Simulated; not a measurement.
# The cost of calculations on C2H9NSSi

C2H9NSSi (SMILES NCCS[SiH3]) has 14 atoms, and is taken here as neutral and with spin multiplicity 3, which need not be its ground state. A run at the B2GP-PLYP/def2-mTZVP level (128 basis functions) finished in 12 s, on 4 threads of an Intel Xeon Platinum 8581C (Emerald Rapids). Every run below took under a minute.

Neighbour distances include: Si–S 2.14 Å, C–S 1.81 Å, C–N 1.45 Å, C–C 1.51 Å. Single points with forces, computed with an electronic-structure code. Settings: unrestricted. Each one ran with 4 threads of an Intel Xeon Platinum 8581C (Emerald Rapids).
- CAM-B3LYP-D4 (def2-SVPD, 183 functions): 25 s; energy −823.51797 hartree, dipole 3.63 D
- B2GP-PLYP (def2-mTZVP, 128 functions; 13 frozen orbitals): 12 s; energy −823.33082 hartree

No cost ratio is given, since the runs differ in settings.

The B2GP-PLYP/def2-mTZVP run was launched with `dft run in.yaml --threads 4 --pin off --events-out ev --progress --plain --max-ram 10444MiB`.

Each time is the wall time of a single run on a shared host, where other jobs can slow it. The times of the program are those of a development build of December 2026. Unless noted, its times include a search for a lower state from other starts. Results belong to these settings; their convergence is not shown here.
